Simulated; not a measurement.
# What PBE and RPA@PBE cost for W3Si7

W3Si7 has 10 atoms, and is taken here with a charge of −1 and with spin multiplicity 2. A run at the RPA@PBE/def2-SVPD level (273 basis functions) finished in 59 s, on 4 threads of an Arm Neoverse V2, building on an earlier run. Every run below took under five minutes.

Neighbour distances: W–W 3.15 to 3.51 Å, W–Si 2.40 to 2.72 Å, Si–Si 2.35 to 2.75 Å. Single points, computed with an electronic-structure code. Settings: unrestricted; no search from other starts; core potential; started from an earlier run. Each run used 4 threads of an Arm Neoverse V2.

| Method | Basis | Energy (hartree) | Correlation energy (hartree) | Wall time | Notes |
| --- | --- | --- | --- | --- | --- |
| PBE-D4 | def2-SVPD (273 functions) | −2226.33223 | – | 36 s |  |
| r²SCAN-D4 | def2-SVP (222 functions) | −2227.05698 | – | 2.6 min |  |
| B3LYP-D4 | def2-SVP (222 functions) | −2227.27827 | – | 51 s |  |
| PBE0-D4 | def2-SVPD (273 functions) | −2226.28045 | – | 77 s |  |
| MP2 | def2-SVPD (273 functions) | −2222.58690 | −1.79288 | 2.5 min | 35 frozen orbitals |
| RPA@PBE | def2-SVPD (273 functions) | −2223.25969 | −2.70190 | 59 s | 35 frozen orbitals |

No ratio to PBE-D4/def2-SVPD is drawn for the higher levels, because of different settings or a start from an earlier run. ⟨S²⟩ of the unrestricted determinant reaches 6.17, against 0.75 for a pure spin state.

The RPA@PBE/def2-SVPD run was launched with `dft run in.yaml --threads 4 --pin off --events-out ev --progress --plain --max-ram 6963MiB`.

Each time is the wall time of a single run on a shared host, where other jobs can slow it. The times of the program are those of a development build of December 2026. The results hold for the settings shown, and need not be converged.
